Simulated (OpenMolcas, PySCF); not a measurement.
How long does CCSDT take for BH3O?

BH3O (SMILES [BH2-]O) has 5 atoms, and is taken here with a charge of −1 and with spin multiplicity 4, which need not be its ground state. A run at the CCSDT/STO-3G level (13 basis functions) needed 1.0 s in PySCF, on 1 thread of an Intel Xeon 6975P-C (Granite Rapids).

Neighbour distances: B–O 1.53 Å, O–H 0.96 Å, B–H 1.27 Å. Single points, computed with PySCF 2.14.0. Settings: STO-3G (13 functions); unrestricted. Each run used 1 thread of an Intel Xeon 6975P-C (Granite Rapids).

Method   Energy (hartree)  Correlation energy (hartree)  Wall time  Notes
PBE      −99.80343         –                             2.4 s
SVWN5    −99.04564         –                             1.8 s
r²SCAN   −99.89417         –                             3.9 s
B3LYP    −99.93825         –                             2.9 s
M06-2X   −99.91218         –                             4.8 s
PBE0     −99.82278         –                             2.8 s
B2PLYP   −99.76371         –                             3.9 s      2 frozen orbitals
MP2      −99.42417         −0.04605                      0.52 s     2 frozen orbitals
CISD     −99.44525         −0.06712                      0.60 s     2 frozen orbitals
CCSD(T)  −99.44808         −0.06995                      0.66 s     2 frozen orbitals
CCSDT    −99.44851         −0.07039                      1.0 s      2 frozen orbitals

On like hardware and at like settings, M06-2X took about 1.2 times as long as r²SCAN, and B2PLYP about as long. No ratio to r²SCAN is drawn for the other higher levels, because of a very short run. The highest filled level lies above zero in at least one run, where the extra charge is then held only by the finite basis. CCSDT lies 0.43 millihartree below CCSD(T).

The geometry is the same as above. Single points, computed with OpenMolcas 26.06. Settings: STO-3G (13 functions). Each run used 1 thread of an Arm Neoverse V1.

Method   Energy (hartree)  Notes
PBE      −99.80343         unrestricted
r²SCAN   −99.89417         unrestricted
HF       −99.37813         unrestricted
PBE0     −99.82278         unrestricted
CCSD(T)  −99.44808         2 frozen orbitals; restricted open-shell

The highest filled level lies above zero in at least one run, where the extra charge is then held only by the finite basis.

The CCSDT run was launched with:
    OMP_NUM_THREADS=1 python input.py

Times are wall-clock times, each measured once on a host shared with other jobs, which makes it rough. The results hold for the settings shown, and need not be converged.
